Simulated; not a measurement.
# The cost of calculations on Cs3H4

Cs3H4 has 7 atoms, and is taken here as neutral and with spin multiplicity 2. A run at the PBE0-D4/def2-TZVPD level (132 basis functions) finished in 5.0 s, on 4 threads of an Arm Neoverse V2, building on an earlier run.

Neighbour distances: Cs–Cs 4.28 Å, Cs–H 2.87 to 2.90 Å. Single points, computed with an electronic-structure code. Settings: def2-TZVPD (132 functions); unrestricted; no search from other starts; core potential; started from an earlier run. Hardware for each run: 4 threads of an Arm Neoverse V2.
- PBE-D4: 4.0 s; energy −62.74627 hartree
- r²SCAN-D4: 9.0 s; energy −62.75547 hartree
- PBE0-D4: 5.0 s; energy −62.71349 hartree

No ratio to PBE-D4 is drawn for r²SCAN-D4 or PBE0-D4, because of a start from an earlier run.

The PBE0-D4 run was launched with `dft run in.yaml --threads 4 --pin off --events-out ev --progress --plain --max-ram 3916MiB`.

Each time is the wall time of a single run on a shared host, where other jobs can slow it. The program was a development build of December 2026, and later builds may differ in speed. The results hold for the settings shown, and need not be converged.
